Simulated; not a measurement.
# How long does CCSDT(Q) take for CH2N?

CH2N has 4 atoms, and is taken here as neutral and with spin multiplicity 6, which need not be its ground state. A run at the CCSDT(Q)/cc-pVTZ level (88 basis functions) finished in 14 s, on one NVIDIA H100 GPU and 2 threads of an AMD EPYC 7R13 (Zen 3). Every run below took under ten minutes.

Neighbour distances: C–N 1.48 Å, C–H 1.09 Å. Single points, computed with an electronic-structure code.

| Method | Basis | Energy (hartree) | Correlation energy (hartree) | Dipole (D) | Wall time | Hardware | Notes |
| --- | --- | --- | --- | --- | --- | --- | --- |
| PBE | cc-pVTZ (88 functions) | −93.39296 | – | – | 5.5 s | 1 × NVIDIA H100 + 2 threads, AMD EPYC 7R13 (Zen 3) | unrestricted |
| r²SCAN | cc-pVTZ (88 functions) | −93.47233 | – | 4.40 | 4.3 s | 1 × NVIDIA H100 + 2 threads, AMD EPYC 7R13 (Zen 3) | unrestricted; also forces |
| HF | cc-pVTZ (88 functions) | −93.03410 | – | – | 1.2 s | 1 thread, AMD EPYC 7R13 (Zen 3) | unrestricted |
| B3LYP | cc-pVTZ (88 functions) | −93.51178 | – | – | 1.5 s | 1 × NVIDIA H100 + 2 threads, AMD EPYC 7R13 (Zen 3) | unrestricted |
| PBE0 | cc-pVTZ (88 functions) | −93.40025 | – | 4.48 | 3.4 s | 1 × NVIDIA H100 + 2 threads, AMD EPYC 7R13 (Zen 3) | unrestricted; also forces |
| ωB97M-V | cc-pVTZ (88 functions) | −93.45812 | – | 4.38 | 2.5 s | 1 × NVIDIA H100 + 2 threads, AMD EPYC 7R13 (Zen 3) | unrestricted; also forces |
| B2PLYP | cc-pVTZ (88 functions) | −93.42530 | – | – | 1.7 s | 1 × NVIDIA H100 + 2 threads, AMD EPYC 7R13 (Zen 3) | 2 frozen orbitals; unrestricted |
| MP2 | 6-31++G** (50 functions) | −93.24617 | −0.18765 | – | 1.4 s | 1 thread, Arm Neoverse V2 | no frozen orbitals; unrestricted; also forces |
| RPA@PBE | cc-pVTZ (88 functions) | −93.48842 | −0.48922 | – | 4.1 s | 1 × NVIDIA H100 + 2 threads, AMD EPYC 7R13 (Zen 3) | 2 frozen orbitals; unrestricted |
| CCSD(T) | cc-pVTZ (88 functions) | −93.31583 | −0.28173 | – | 14 s | 1 × NVIDIA H100 + 2 threads, AMD EPYC 7R13 (Zen 3) | 2 frozen orbitals; unrestricted; also forces |
| CCSD(T) | def2-QZVPP (174 functions) | −93.35073 | −0.28993 | – | 5.4 min | 4 threads, AMD EPYC 7571 | 2 frozen orbitals; unrestricted |
| CCSDT | cc-pVDZ (38 functions) | −93.22686 | −0.23034 | – | 1.7 min | 1 thread, Arm Neoverse V2 | 2 frozen orbitals; unrestricted; also forces |
| CCSDT(Q) | cc-pVTZ (88 functions) | −93.31785 | −0.28375 | – | 14 s | 1 × NVIDIA H100 + 2 threads, AMD EPYC 7R13 (Zen 3) | 2 frozen orbitals; unrestricted |
| CCSDTQ | STO-3G (12 functions) | −91.82130 | −0.04603 | – | 13 s | 1 thread, Arm Neoverse V2 | 2 frozen orbitals; restricted open-shell |

No ratio to PBE/cc-pVTZ is drawn for the higher levels, because of different hardware or settings or searches for a lower state. CCSDT(Q)/cc-pVTZ lies 2.02 millihartree below CCSD(T)/cc-pVTZ. The T1 diagnostic reaches 0.061, so coupled cluster is less dependable here than usual.

The CCSDT(Q)/cc-pVTZ run was launched with `dft run in.yaml --threads 2 --pin off --events-out ev --progress --plain --max-ram 16896MiB --backend cuda --devices 0, --max-vram 18GiB`.

Times are wall-clock times, each measured once on a shared host, where other jobs can slow it. Other jobs may have used the GPU too. The times of the program are those of a development build of December 2026. Unless noted, its times include a search for a lower state from other starts. The results hold for the settings shown, and need not be converged.
